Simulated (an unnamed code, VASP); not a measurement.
# Al14 at 2 levels of theory: results, times and hardware

The system is an interface cell of composition Al14. A relaxation of the atoms and part of the cell at the r²SCAN level (14 atoms, 12×4×6 k mesh) took 6.3 min in the unnamed code, on 4 threads of an Intel Xeon Platinum 8375C (Ice Lake).

Starting cell: 14 atoms, edges of 2.822, 8.466 and 11.119 Å, angles of 90°. Relaxation of the atoms and part of the cell, run with the unnamed code. Further output: fields on a grid. Settings: plane waves to 500 eV with PAW (an earlier set); a 12×4×6 k mesh; no spin polarisation. r²SCAN took 6.3 min on 4 threads of an Intel Xeon Platinum 8375C (Ice Lake). Result: no gap.

Another structure of this composition: 14 atoms, edges of 2.857, 8.572 and 9.788 Å, angles of 90°. Single point with forces and stress, run with VASP 6.6.1. Settings: plane waves to 400 eV with PAW (Al); a 12×4×5 k mesh; no spin polarisation; PBE. Result: no gap.

A busy host probably lengthened the run of PBE.

The r²SCAN run was launched with `dft run input.yaml --threads 4 --pin off --max-ram 12288MiB --backend cpu --events-out ev --progress --plain --runs-dir out`.

Times are wall-clock times, each measured once on a shared host, where other jobs can slow it. The unnamed code was a development build of December 2026, and later builds may differ in speed. The results hold for the settings shown, and need not be converged.
